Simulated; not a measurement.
The cost of calculations on Ti2O4

Ti2O4 has 6 atoms, and is taken here with a charge of +1 and with spin multiplicity 2. A run at the CCSD(T)/def2-SVP level (118 basis functions) needed 85 s, on 4 threads of an Arm Neoverse V2, building on an earlier run. Every run below took under five minutes.

Neighbour distances: Ti–Ti 2.71 Å, Ti–O 1.58 to 1.90 Å. Single points, computed with an electronic-structure code. Settings: unrestricted; no search from other starts; started from an earlier run. Each run used 4 threads of an Arm Neoverse V2.

Method     Basis                      Energy (hartree)  Correlation energy (hartree)  Wall time  Notes
PBE-D4     def2-TZVP (214 functions)  −1999.18817       –                             7.5 s      also forces
B97M-V     def2-TZVP (214 functions)  −1999.36961       –                             63 s
r²SCAN-D4  def2-TZVP (214 functions)  −1999.71195       –                             35 s
BHLYP-D4   def2-TZVP (214 functions)  −1999.61861       –                             28 s
LC-ωPBE    def2-TZVP (214 functions)  −1999.29640       –                             18 s
PBE0-D4    def2-TZVP (214 functions)  −1999.15052       –                             26 s
MP2        def2-TZVP (214 functions)  −1997.98476       −1.72014                      10 s       14 frozen orbitals
CCSD(T)    def2-SVP (118 functions)   −1997.06443       −1.41449                      85 s       14 frozen orbitals

No ratio to PBE-D4/def2-TZVP is drawn for the higher levels, since the runs differ in settings.

The CCSD(T)/def2-SVP run was launched with:
    dft run in.yaml --threads 4 --pin off --events-out ev --progress --plain --max-ram 4787MiB

Times are wall-clock times, each measured once on a host shared with other jobs, which makes it rough. The times of the program are those of a development build of December 2026. Results belong to these settings; their convergence is not shown here.
